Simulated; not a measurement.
# CH5OSi: results and run times by method

CH5OSi has 8 atoms, and is taken here with a charge of +1 and with spin multiplicity 1. A run at the CCSD(T)/def2-TZVPP level (174 basis functions) took 26 s, on 2 threads of an Arm Neoverse V2. Every run below took under a minute.

Neighbour distances: Si–O 1.55 Å, O–H 0.96 Å, C–H 1.09 to 1.10 Å. No bond of normal length joins CH4 and SiHO, which come within 2.43 Å. Single points, computed with an electronic-structure code. Settings: def2-TZVPP (174 functions). Hardware for each run: 2 threads of an Arm Neoverse V2.
- PBE-D4: 1.5 s; energy −405.33513 hartree
- r²SCAN-D4: 3.4 s; energy −405.52476 hartree
- B3LYP-D4: 2.1 s; energy −405.65520 hartree
- PBE0-D4: 2.1 s; energy −405.36554 hartree, HOMO–LUMO gap 7.02 eV
- ωB97M-V: 7.0 s; energy −405.55534 hartree
- CCSD(T) (7 frozen orbitals): 26 s; energy −404.95671 hartree, correlation energy −0.56780 hartree

With matching settings and hardware, r²SCAN-D4 took about 2.3 times as long as PBE-D4, ωB97M-V about 4.7 times and CCSD(T) about 17 times.

The CCSD(T) run was launched with `dft run in.yaml --threads 2 --pin off --events-out ev --progress --plain --max-ram 4352MiB`.

Each time is the wall time of a single run on a host shared with other jobs, which makes it rough. The times of the program are those of a development build of December 2026. Unless noted, its times include a search for a lower state from other starts. Results belong to these settings; their convergence is not shown here.
